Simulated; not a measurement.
# How long does r²SCAN take for Pt3Ni2?

The system is a crystal of composition Pt3Ni2. A run at the r²SCAN level (10 atoms, 18×18×2 k mesh) took 8.0 min, on 4 threads of an Intel Xeon 6975P-C (Granite Rapids). Every run below took under ten minutes.

Cell: 10 atoms, space group P-6m2, edges of 2.735, 2.735 and 21.763 Å, angles of 90°, 90° and 120°, 14.10 Å³ per atom. Single points with forces, stress and populations, computed with an electronic-structure code. Settings: spin-polarised. Each run used 4 threads of an Intel Xeon 6975P-C (Granite Rapids).

| Method | Basis | k mesh | Gap (eV) | Pressure (GPa) | Largest force (eV/Å) | Net moment (μB) | Wall time | Notes |
| --- | --- | --- | --- | --- | --- | --- | --- | --- |
| PBE | PAW, 420 eV | 12×12×1 | none | −0.1 | 0.024 | 4.69 | 20 s |  |
| r²SCAN | PAW, 500 eV | 18×18×2 | none | −4.0 | 0.334 | 5.88 | 8.0 min | also bands on a path, DOS, Bader charges and fields on a grid |

No cost ratio is given, since the runs differ in settings.

The r²SCAN run was launched with `dft run input.yaml --threads 4 --pin off --max-ram 8192MiB --backend cpu --events-out ev --progress --plain --runs-dir out`.

Each time is the wall time of a single run on a host shared with other jobs, which makes it rough. The program was a development build of December 2026, and later builds may differ in speed. With spin, its times can include a search for a lower state. Some runs may not have reached the lowest state. The results hold for the settings shown, and need not be converged.
